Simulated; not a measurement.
ScAg3B2: results and run times by method

The system is a crystal of composition ScAg3B2. A run at the r²SCAN level (6 atoms, 10×10×10 k mesh) finished in 42 s, on 1 thread of an Arm Neoverse V2. Every run below took under five minutes.

Cell: 6 atoms, space group I4/mmm, edges of 5.492 Å, angles of 129.9°, 129.9° and 73.5°, 15.83 Å³ per atom. Single points with forces and stress, run with an electronic-structure code. Settings: a 10×10×10 k mesh; no spin polarisation. Hardware for each run: 1 thread of an Arm Neoverse V2.

Method  Basis        Gap (eV)  Pressure (GPa)  Wall time  Notes
PBE     PAW, 420 eV  none      0.0             98 s       also bands on a path, DOS, Bader charges, populations and fields on a grid
r²SCAN  PAW, 500 eV  none      −1.1            42 s

No ratio is drawn from the two times, since the runs differ in settings.

The r²SCAN run was launched with:
    dft run input.yaml --threads 1 --pin off --max-ram 2560MiB --backend cpu --events-out ev --progress --plain --runs-dir out

Times are wall-clock times, each measured once on a host shared with other jobs, which makes it rough. The program was a development build of December 2026, and later builds may differ in speed. Results belong to these settings; their convergence is not shown here.
